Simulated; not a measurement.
# C5H4FNO: results and run times by method

C5H4FNO (SMILES N#CC1(F)CCC1=O) has 12 atoms, and is taken here as neutral and with spin multiplicity 1. A run at the r²SCAN-D4/def2-SVP level (132 basis functions) needed 1.8 s, on 4 threads of an Arm Neoverse V1.

Neighbour distances include: C–F 1.37 Å, C–O 1.19 Å, C–N 1.14 Å, C–C 1.44 to 1.56 Å. Single points, run with an electronic-structure code. Each run used 4 threads of an Arm Neoverse V1.

| Method | Basis | Energy (hartree) | Wall time | Notes |
| --- | --- | --- | --- | --- |
| r²SCAN-D4 | def2-SVP (132 functions) | −422.14662 | 1.8 s | no search from other starts |
| HF | STO-3G (44 functions) | −414.91573 | 0.18 s |  |

No cost ratio is given, since the runs differ in settings.

The r²SCAN-D4/def2-SVP run was launched with `dft run input.yaml --threads 4 --pin off --max-ram 7830MiB --events-out events.jsonl --progress --plain --runs-dir runs`.

Each time is the wall time of a single run on a shared host, where other jobs can slow it. The program was a development build of December 2026, and later builds may differ in speed. Unless noted, its times include a search for a lower state from other starts. Results belong to these settings; their convergence is not shown here.
